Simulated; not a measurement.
# GeN2H2: results and run times by method

GeN2H2 (SMILES N[N+]#[Ge-]) has 5 atoms, and is taken here as neutral and with spin multiplicity 1. A run at the CCSD(T)/def2-TZVPP level (138 basis functions) took 15 s, on 2 threads of an Intel Xeon Platinum 8259CL (Cascade Lake). Every run below took under a minute.

Neighbour distances: Ge–N 1.66 Å, N–N 1.34 Å, N–H 1.01 Å. Single points, run with an electronic-structure code. Each one ran with 2 threads of an Intel Xeon Platinum 8259CL (Cascade Lake).
- PBE0 (def2-TZVPD, 146 functions; also forces): 2.4 s; energy −2187.31181 hartree, HOMO–LUMO gap 4.55 eV, dipole 1.24 D
- CCSD(T) (def2-TZVPP, 138 functions; 11 frozen orbitals): 15 s; energy −2186.09065 hartree, correlation energy −0.69229 hartree

No cost ratio is given, since the runs differ in settings.

Another geometry was used too. Neighbour distances: Ge–N 1.63 Å, N–N 1.35 Å, N–H 1.00 Å. Single point, run with an electronic-structure code. Settings: def2-SVP (70 functions); no search from other starts. r²SCAN-D4 took 0.86 s on 2 threads of an Intel Xeon Platinum 8259CL (Cascade Lake). Result: energy −2187.23962 hartree, HOMO–LUMO gap 3.03 eV.

The CCSD(T)/def2-TZVPP run was launched with `dft run input.yaml --threads 2 --pin off --max-ram 4350MiB --events-out events.jsonl --progress --plain --runs-dir runs`.

Times are wall-clock times, each measured once on a host shared with other jobs, which makes it rough. The times of the program are those of a development build of December 2026. Unless noted, its times include a search for a lower state from other starts. Results belong to these settings; their convergence is not shown here.
